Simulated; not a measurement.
C4H7FO3: results and run times by method

C4H7FO3 (SMILES CC(OC=O)OCF) has 15 atoms, and is taken here as neutral and with spin multiplicity 1. A run at the r²SCAN-D4/def2-SVP level (147 basis functions) finished in 1.9 s, on 4 threads of an Arm Neoverse V1. Every run below took under ten seconds.

Neighbour distances: C–F 1.37 Å, C–O 1.19 to 1.44 Å, C–C 1.52 Å, C–H 1.09 to 1.10 Å. Single points, run with an electronic-structure code. Each run used 4 threads of an Arm Neoverse V1.

Method     Basis                     Energy (hartree)  Wall time  Notes
r²SCAN-D4  def2-SVP (147 functions)  −481.54355        1.9 s      no search from other starts
HF         STO-3G (47 functions)     −473.24889        0.20 s

No cost ratio is given, since the runs differ in settings.

The r²SCAN-D4/def2-SVP run was launched with:
    dft run input.yaml --threads 4 --pin off --max-ram 7830MiB --events-out events.jsonl --progress --plain --runs-dir runs

Each time is the wall time of a single run on a host shared with other jobs, which makes it rough. The program was a development build of December 2026, and later builds may differ in speed. Unless noted, its times include a search for a lower state from other starts. The results hold for the settings shown, and need not be converged.
